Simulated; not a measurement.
# SiPF3: results and run times by method

SiPF3 (SMILES F[P+](F)(F)[Si-]) has 5 atoms, and is taken here as neutral and with spin multiplicity 3, which need not be its ground state. A geometry optimisation at the MP2/aug-cc-pV(T+d)Z level (248 basis functions) finished in 1.7 min, on 4 threads of an Intel Xeon Platinum 8488C (Sapphire Rapids). Every run below took under five minutes.

Neighbour distances at the start: Si–P 2.21 Å, P–F 1.56 to 1.57 Å. Geometry optimisations, computed with an electronic-structure code. Settings: aug-cc-pV(T+d)Z (248 functions); unrestricted.

| Method | Energy (hartree) | Correlation energy (hartree) | Dipole (D) | Wall time | Hardware | Notes |
| --- | --- | --- | --- | --- | --- | --- |
| PBE | −929.98070 | – | 0.36 | 13 s | 4 threads, Intel Xeon 6975P-C (Granite Rapids) |  |
| r²SCAN | −930.39403 | – | 0.07 | 2.2 min | 4 threads, AMD EPYC 7571 |  |
| HF | −928.19369 | – | 1.04 | 21 s | 4 threads, Intel Xeon 6975P-C (Granite Rapids) |  |
| B3LYP | −930.58996 | – | 0.30 | 1.8 min | 4 threads, AMD EPYC 7571 |  |
| PBE0 | −930.02705 | – | 0.01 | 1.8 min | 4 threads, AMD EPYC 7571 |  |
| B2PLYP | −930.17106 | – | – | 2.0 min | 4 threads, Intel Xeon Platinum 8488C (Sapphire Rapids) | 13 frozen orbitals |
| MP2 | −929.18503 | −0.99491 | – | 1.7 min | 4 threads, Intel Xeon Platinum 8488C (Sapphire Rapids) | 13 frozen orbitals |

No ratio to PBE is drawn for the higher levels, since the runs differ in hardware.

The MP2 run was launched with `dft run input.yaml --threads 4 --pin off --max-ram 8192MiB --backend cpu --events-out ev --progress --plain --runs-dir out`.

Times are wall-clock times, each measured once on a shared host, where other jobs can slow it. The times of the program are those of a development build of December 2026. Unless noted, its times include a search for a lower state from other starts. Results belong to these settings; their convergence is not shown here.
